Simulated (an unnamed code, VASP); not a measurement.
# TlB3P4 at 2 levels of theory: results, times and hardware

The system is a crystal of composition TlB3P4. A relaxation of cell and atoms at the r²SCAN+rVV10 level (8 atoms, 6×6×6 k mesh) needed 15 min in VASP, with 1 MPI rank on an Intel Xeon.

Starting cell: 8 atoms, space group P-43m, edges of 4.909 Å, angles of 90°, 14.79 Å³ per atom. Relaxation of cell and atoms, computed with VASP 6.6.1. Settings: plane waves to 550 eV with PAW (B, P, Tl_d); a 6×6×6 k mesh; no spin polarisation. r²SCAN+rVV10 took 15 min with 1 MPI rank on an Intel Xeon. Result: relaxed volume 14.92 Å³/atom, no gap.

The time of r²SCAN+rVV10 includes a first relaxation with PBE, which took 1.9 min.

Starting cell: 8 atoms, space group P1, edges of 4.932, 4.874 and 4.914 Å, angles of 89.6°, 90° and 89.9°, 14.76 Å³ per atom. Relaxation of cell and atoms, computed with the unnamed code. Further output: fields on a grid. Settings: plane waves to 420 eV with PAW; a 4×4×4 k mesh; no spin polarisation; PBEsol. Result: relaxed volume 14.78 Å³/atom, no gap.

Each step of the r²SCAN+rVV10 run was launched with `mpirun -np 1 vasp_std > vasp.out`.

Each time is the wall time of a single run on a host shared with other jobs, which makes it rough. Results belong to these settings; their convergence is not shown here.
